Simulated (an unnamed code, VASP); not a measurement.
Timings for IrS: r²SCAN

The system is a crystal of composition IrS. A relaxation of cell and atoms at the r²SCAN level (4 atoms, 12×12×8 k mesh) needed 51 s in the unnamed code, on 1 thread of an Intel Xeon Platinum 8488C (Sapphire Rapids).

Starting cell: 4 atoms, space group P6_3/mmc, edges of 3.685, 3.685 and 5.234 Å, angles of 90°, 90° and 120°, 15.39 Å³ per atom. Relaxation of cell and atoms, computed with the unnamed code. Settings: plane waves to 500 eV with PAW; a 12×12×8 k mesh; no spin polarisation. r²SCAN took 51 s on 1 thread of an Intel Xeon Platinum 8488C (Sapphire Rapids). Result: relaxed volume 15.09 Å³/atom, no gap.

Starting cell: 4 atoms, space group P6_3/mmc, edges of 3.752, 3.752 and 5.229 Å, angles of 90°, 90° and 120°, 15.94 Å³ per atom. Relaxation of cell and atoms, run with VASP 6.6.1. Settings: plane waves to 600 eV with PAW (Ir, S); a 10×10×6 k mesh; no spin polarisation; PBEsol with 1 MPI rank on an Intel Xeon Platinum 8259CL (Cascade Lake). Result: relaxed volume 14.87 Å³/atom, no gap.

The r²SCAN run was launched with:
    dft run input.yaml --threads 1 --pin off --max-ram 2560MiB --backend cpu --events-out ev --progress --plain --runs-dir out

Each time is the wall time of a single run on a shared host, where other jobs can slow it. The times of the unnamed code are those of a development build of December 2026. Results belong to these settings; their convergence is not shown here.
